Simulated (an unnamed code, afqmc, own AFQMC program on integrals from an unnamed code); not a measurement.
# What PBE and CCSD(T) cost for CHSi

CHSi has 3 atoms, and is taken here as neutral and with spin multiplicity 4, which need not be its ground state. A run at the CCSD(T)/def2-QZVPPD level (172 basis functions) needed 17 s in the unnamed code, on one NVIDIA H100 GPU and 1 thread of an AMD EPYC 7R13 (Zen 3).

Neighbour distances: Si–C 1.89 Å, C–H 1.10 Å. The geometry need not be a minimum. Single points, computed with the unnamed code.

| Method | Basis | Energy (hartree) | Correlation energy (hartree) | Wall time | Hardware | Notes |
| --- | --- | --- | --- | --- | --- | --- |
| PBE | cc-pVDZ (37 functions) | −327.77248 | – | 2.5 s | 1 thread, AMD EPYC 7R13 (Zen 3) | unrestricted |
| r²SCAN | cc-pVDZ (37 functions) | −327.92502 | – | 2.3 s | 1 thread, AMD EPYC 7R13 (Zen 3) | unrestricted |
| HF | cc-pVDZ (37 functions) | −327.22149 | – | 0.61 s | 1 thread, AMD EPYC 7R13 (Zen 3) | unrestricted |
| B3LYP | cc-pVDZ (37 functions) | −327.99497 | – | 0.85 s | 1 thread, AMD EPYC 7R13 (Zen 3) | unrestricted |
| PBE0 | cc-pVDZ (37 functions) | −327.80614 | – | 1.1 s | 1 thread, AMD EPYC 7R13 (Zen 3) | unrestricted |
| ωB97M-V | cc-pVDZ (37 functions) | −327.93654 | – | 3.3 s | 1 thread, AMD EPYC 7R13 (Zen 3) | unrestricted |
| B2PLYP | cc-pVDZ (37 functions) | −327.80666 | – | 1.1 s | 1 thread, AMD EPYC 7R13 (Zen 3) | 6 frozen orbitals; unrestricted |
| RPA@PBE | cc-pVDZ (37 functions) | −327.50330 | −0.30105 | 3.9 s | 1 thread, AMD EPYC 7R13 (Zen 3) | 6 frozen orbitals; unrestricted |
| MRCISD+Q(5,5) | 6-31G (24 functions) | −327.27427 | – | 1.6 s | 1 thread, AMD EPYC 7R13 (Zen 3) | frozen core; restricted open-shell |
| CCSD(T) | cc-pVDZ (37 functions) | −327.40344 | −0.18195 | 2.4 s | 1 thread, AMD EPYC 7R13 (Zen 3) | 6 frozen orbitals; unrestricted |
| CCSD(T) | def2-QZVPPD (172 functions) | −327.47935 | −0.23138 | 17 s | 1 × NVIDIA H100 + 1 thread, AMD EPYC 7R13 (Zen 3) | 6 frozen orbitals; unrestricted |
| CCSDT | 6-31G (24 functions) | −327.27889 | −0.10764 | 34 s | 1 thread, Intel Xeon 6975P-C (Granite Rapids) | no frozen orbitals; unrestricted; no search from other starts; also forces |
| CCSDT(Q) | cc-pVDZ (37 functions) | −327.40509 | −0.18359 | 11 s | 1 thread, AMD EPYC 7R13 (Zen 3) | 6 frozen orbitals; unrestricted |
| CCSDTQ | cc-pVDZ (37 functions) | −327.40511 | −0.18361 | 45 s | 1 × NVIDIA H100 + 2 threads, AMD EPYC 7R13 (Zen 3) | 6 frozen orbitals; unrestricted |
| full CI | 6-31G (24 functions) | −327.27438 | – | 4.1 s | 1 × NVIDIA H100 + 2 threads, AMD EPYC 7R13 (Zen 3) | 6 frozen orbitals; restricted open-shell |

No ratio to PBE/cc-pVDZ is drawn for the higher levels, because of different hardware or settings or searches for a lower state. CCSDTQ/cc-pVDZ lies 1.67 millihartree below CCSD(T)/cc-pVDZ.

The geometry is the same as above. Single points, computed with afqmc (an in-house AFQMC program). Settings: unrestricted; 9 correlated electrons; integrals made beforehand.

| Method | Basis | Energy (hartree) | Hardware | Notes |
| --- | --- | --- | --- | --- |
| AFQMC/HF | cc-pVDZ (37 functions) | −327.40283 | 1 thread, Intel Xeon Platinum 8175M (Skylake) | phaseless, with the HF trial state; statistical error 1.64 millihartree |
| AFQMC/HF | aug-cc-pVDZ (59 functions) | −327.41587 | 1 × NVIDIA H100 + 2 threads, AMD EPYC 7R13 (Zen 3) | phaseless, with the HF trial state; statistical error 0.84 millihartree |

Another geometry was used too. Neighbour distances: Si–C 1.68 Å, C–H 1.08 Å. Single points, computed with the unnamed code. Settings: unrestricted.

| Method | Basis | Energy (hartree) | Correlation energy (hartree) | Wall time | Hardware | Notes |
| --- | --- | --- | --- | --- | --- | --- |
| PBE | cc-pVDZ (37 functions) | −327.73770 | – | 2.2 s | 1 thread, AMD EPYC 7R13 (Zen 3) |  |
| MP2 | def2-SVPD (52 functions) | −327.22414 | −0.15576 | 0.99 s | 1 thread, Arm Neoverse V2 | no frozen orbitals |

No cost ratio is given, since the runs differ in hardware and settings.

The CCSD(T)/def2-QZVPPD run was launched with `dft run in.yaml --threads 1 --pin off --events-out ev --progress --plain --max-ram 24576MiB --backend cuda --devices 0, --max-vram 18GiB`.

Each time is the wall time of a single run on a host shared with other jobs, which makes it rough. Other jobs may have used the GPU too. The unnamed code was a development build of December 2026, and later builds may differ in speed. Unless noted, its times include a search for a lower state from other starts. Results belong to these settings; their convergence is not shown here.
